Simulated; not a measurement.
# The cost of calculations on C3H7F2Ga

C3H7F2Ga (SMILES C[CH](CF)[GaH][F]) has 13 atoms, and is taken here as neutral and with spin multiplicity 1. A run at the r²SCAN-D4/def2-SVP level (137 basis functions) finished in 9.1 s, on 2 threads of an Intel Xeon at 2.5 GHz (Skylake/Cascade Lake). Every run below took under ten seconds.

Neighbour distances include: Ga–F 1.75 Å, Ga–C 2.07 Å, C–F 1.42 Å, C–C 1.52 to 1.53 Å. Single points, run with an electronic-structure code. Each run used 2 threads of an Intel Xeon at 2.5 GHz (Skylake/Cascade Lake).

| Method | Basis | Energy (hartree) | Wall time | Notes |
| --- | --- | --- | --- | --- |
| r²SCAN-D4 | def2-SVP (137 functions) | −2242.44946 | 9.1 s | no search from other starts |
| HF | STO-3G (50 functions) | −2213.24974 | 2.3 s |  |

No ratio is drawn from the two times, since the runs differ in settings.

The r²SCAN-D4/def2-SVP run was launched with `dft run input.yaml --threads 2 --pin off --max-ram 4350MiB --events-out events.jsonl --progress --plain --runs-dir runs`.

Times are wall-clock times, each measured once on a shared host, where other jobs can slow it. The times of the program are those of a development build of December 2026. Unless noted, its times include a search for a lower state from other starts. Results belong to these settings; their convergence is not shown here.
